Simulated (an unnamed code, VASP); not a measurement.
# Se: results and run times by method

The system is a crystal of composition Se. A run at the HSE06 level (6 atoms, 4×4×4 k mesh) needed 3.2 min in the unnamed code, on 4 threads of an Arm Neoverse V1.

Cell: 6 atoms, space group R-3, edges of 6.663 Å, angles of 115.2°, 27.19 Å³ per atom. Single points with forces, stress and bands on a path, run with the unnamed code. Settings: no spin polarisation. Each run used 4 threads of an Arm Neoverse V1.

| Method | Basis | k mesh | Gap (eV) | Pressure (GPa) | Largest force (eV/Å) | Wall time |
| --- | --- | --- | --- | --- | --- | --- |
| PBE | PAW, 420 eV | 6×6×6 | 1.24 | 2.3 | 0.330 | 10 s |
| r²SCAN | PAW, 500 eV | 6×6×6 | 1.52 | 0.8 | 0.040 | 21 s |
| HSE06 | PAW, 420 eV | 4×4×4 | 2.15 | 0.2 | 0.288 | 3.2 min |
| PBE0 | PAW, 420 eV | 4×4×4 | 2.85 | 0.1 | 0.330 | 2.9 min |

No ratio to PBE is drawn for r²SCAN, HSE06 or PBE0, since the runs differ in settings.

Starting cell: 6 atoms, space group R-3, edges of 6.752 Å, angles of 114.6°, 29.73 Å³ per atom. Relaxation of cell and atoms, computed with VASP 6.6.1. Settings: plane waves to 550 eV with PAW (Se); a 6×6×6 k mesh; no spin polarisation; r²SCAN with 1 MPI rank on an AMD EPYC (Zen 5). Result: relaxed volume 29.71 Å³/atom, gap 1.72 eV.

The HSE06 run was launched with `dft run input.yaml --threads 4 --pin off --max-ram 5529MiB --backend cpu --events-out ev --progress --plain --runs-dir out`.

Times are wall-clock times, each measured once on a shared host, where other jobs can slow it. The unnamed code was a development build of December 2026, and later builds may differ in speed. Gaps are read on the k mesh, which can miss the band edges. Results belong to these settings; their convergence is not shown here.
